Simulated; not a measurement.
C3H7GaO2 at 3 levels of theory: results, times and hardware

C3H7GaO2 has 13 atoms, and is taken here as neutral and with spin multiplicity 1. A run at the CCSD(T)/def2-SVP level (137 basis functions) needed 70 s, on 2 threads of an Intel Xeon at 2.5 GHz (Skylake/Cascade Lake).

Neighbour distances include: Ga–O 2.27 Å, Ga–C 1.97 to 2.06 Å, C–O 1.22 to 1.46 Å, O–H 0.98 Å. Single points, computed with an electronic-structure code. Each run used 2 threads of an Intel Xeon at 2.5 GHz (Skylake/Cascade Lake).

Method   Basis                       Energy (hartree)  Correlation energy (hartree)  Wall time  Notes
MP2      def2-TZVPP (301 functions)  −2191.92419       −1.21564                      33 s       14 frozen orbitals
CCSD(T)  def2-SVP (137 functions)    −2191.21638       −1.07253                      70 s       14 frozen orbitals

No ratio is drawn from the two times, since the runs differ in settings.

Another geometry was used too. Neighbour distances include: Ga–O 2.18 Å, Ga–C 2.04 to 2.09 Å, C–O 1.21 to 1.48 Å, O–H 0.96 Å. Single point, computed with an electronic-structure code. Settings: def2-SVP (137 functions); no search from other starts. r²SCAN-D4 took 5.4 s on 2 threads of an Intel Xeon at 2.5 GHz (Skylake/Cascade Lake). Result: energy −2193.16863 hartree, HOMO–LUMO gap 2.72 eV.

The CCSD(T)/def2-SVP run was launched with:
    dft run input.yaml --threads 2 --pin off --max-ram 5220MiB --events-out events.jsonl --progress --plain --runs-dir runs

Each time is the wall time of a single run on a host shared with other jobs, which makes it rough. The program was a development build of December 2026, and later builds may differ in speed. Unless noted, its times include a search for a lower state from other starts. The results hold for the settings shown, and need not be converged.
